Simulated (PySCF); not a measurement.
# The cost of calculations on C7H13Al

C7H13Al (SMILES C=C(C)[CH]1CC[CH2][AlH]1) has 21 atoms, and is taken here as neutral and with spin multiplicity 1. A TDDFT calculation at the B3LYP/def2-SVPD level (268 basis functions) needed 90 s in PySCF, on 1 thread of an Arm Neoverse N1. Every run below took under five minutes.

Neighbour distances: Al–C 1.97 to 1.99 Å, C–C 1.35 to 1.54 Å, Al–H 1.59 Å, C–H 1.09 to 1.11 Å. TDDFT calculation with polarisability, computed with PySCF 2.14.0 (with in-house routines). Settings: def2-SVPD (268 functions); density fitting; continuum solvent, water. B3LYP (6 singlets) took 90 s on 1 thread of an Arm Neoverse N1. Result: lowest singlet excitation 4.13 eV, HOMO–LUMO gap 5.07 eV.

The geometry is the same as above. NMR calculation, computed with PySCF 2.14.0 (with in-house routines). Settings: pcSseg-1 (208 functions); density fitting; continuum solvent, water. PBE0 took 56 s on 1 thread of an Arm Neoverse N1. Result: mean C shielding 127.1 ppm, mean H shielding 29.01 ppm, HOMO–LUMO gap 5.47 eV.

Each time is the wall time of a single run on a shared host, where other jobs can slow it. The results hold for the settings shown, and need not be converged.
